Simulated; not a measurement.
# How long does B3LYP take for GeH2ClF?

GeH2ClF has 5 atoms, and is taken here with a charge of −1 and with spin multiplicity 2. A run at the B3LYP/def2-TZVPP level (149 basis functions) needed 6.3 s, on 1 thread of an Arm Neoverse V2. Every run below took under ten seconds.

Neighbour distances: Ge–Cl 2.55 Å, Ge–F 1.78 Å, Ge–H 1.61 Å. Single points, computed with an electronic-structure code. Settings: def2-TZVPP (149 functions); unrestricted. Hardware for each run: 1 thread of an Arm Neoverse V2.
- PBE: 4.2 s; energy −2637.78776 hartree
- HF: 3.6 s; energy −2635.58731 hartree
- B3LYP: 6.3 s; energy −2638.45567 hartree

No ratio to PBE is drawn for B3LYP, because of searches for a lower state.

The B3LYP run was launched with `dft run molecule.yaml --threads 1 --pin off --max-ram 3480MiB --events-out events.jsonl --progress --plain --runs-dir runs`.

Times are wall-clock times, each measured once on a host shared with other jobs, which makes it rough. The program was a development build of December 2026, and later builds may differ in speed. Unless noted, its times include a search for a lower state from other starts. Results belong to these settings; their convergence is not shown here.
